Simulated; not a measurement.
Ge2H6Te at 9 levels of theory: results, times and hardware

Ge2H6Te has 9 atoms, and is taken here as neutral and with spin multiplicity 1. A run at the CCSD(T)/def2-TZVP level (182 basis functions) needed 43 s, on 4 threads of an Intel Xeon Platinum 8581C (Emerald Rapids), building on an earlier run.

Neighbour distances: Ge–Te 2.59 Å, Ge–H 1.55 Å. Single points, run with an electronic-structure code. Settings: def2-TZVP (182 functions); no search from other starts; core potential; started from an earlier run. Each one ran with 4 threads of an Intel Xeon Platinum 8581C (Emerald Rapids).

Method      Energy (hartree)  Correlation energy (hartree)  HOMO–LUMO gap (eV)  Wall time  Notes
BLYP-D4     −4425.72578       –                             3.43                1.2 s
PBE-D4      −4425.02395       –                             3.53                0.95 s
r²SCAN-D4   −4425.75463       –                             3.96                1.8 s
PBE0-D4     −4425.15830       –                             5.33                2.0 s
r²SCANh-D4  −4425.72861       –                             4.61                2.7 s
ωB97M-V     −4425.38279       –                             9.11                4.7 s
PBE-QIDH    −4424.32749       –                             –                   3.3 s      22 frozen orbitals
RPA@PBE     −4422.61967       −1.42718                      –                   2.6 s      22 frozen orbitals
CCSD(T)     −4422.26952       −1.00556                      –                   43 s       22 frozen orbitals

No ratio to PBE-D4 is drawn for the higher levels, because of a start from an earlier run.

The CCSD(T) run was launched with:
    dft run in.yaml --threads 4 --pin off --events-out ev --progress --plain --max-ram 3916MiB

Each time is the wall time of a single run on a shared host, where other jobs can slow it. The program was a development build of December 2026, and later builds may differ in speed. Results belong to these settings; their convergence is not shown here.
